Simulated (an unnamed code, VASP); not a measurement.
# Li2CaS2 at 2 levels of theory: results, times and hardware

The system is a crystal of composition Li2CaS2. A relaxation of cell and atoms at the r²SCAN+rVV10 level (10 atoms, 12×12×2 k mesh) took 45 s in the unnamed code, on 4 threads of an Arm Neoverse V2.

Starting cell: 10 atoms, space group P6_3/mmc, edges of 3.925, 3.925 and 13.522 Å, angles of 90°, 90° and 120°, 18.05 Å³ per atom. Relaxation of cell and atoms, run with the unnamed code. Settings: plane waves to 500 eV with PAW; a 12×12×2 k mesh; no spin polarisation. r²SCAN+rVV10 took 45 s on 4 threads of an Arm Neoverse V2. Result: relaxed volume 18.34 Å³/atom, gap 3.06 eV.

The cell is the same as at the start above. Single point with forces and stress, computed with VASP 6.6.1. Settings: plane waves to 750 eV with PAW (Ca_sv, Li_sv, S); a 6×6×2 k mesh; no spin polarisation; PBEsol with 1 MPI rank on an Intel Xeon. Result: gap 2.56 eV, pressure 0.1 GPa, largest force 0.006 eV/Å.

The r²SCAN+rVV10 run was launched with `dft run input.yaml --threads 4 --pin off --max-ram 4608MiB --backend cpu --events-out ev --progress --plain --runs-dir out`.

Each time is the wall time of a single run on a shared host, where other jobs can slow it. The unnamed code was a development build of December 2026, and later builds may differ in speed. Gaps are read on the k mesh, which can miss the band edges. Results belong to these settings; their convergence is not shown here.
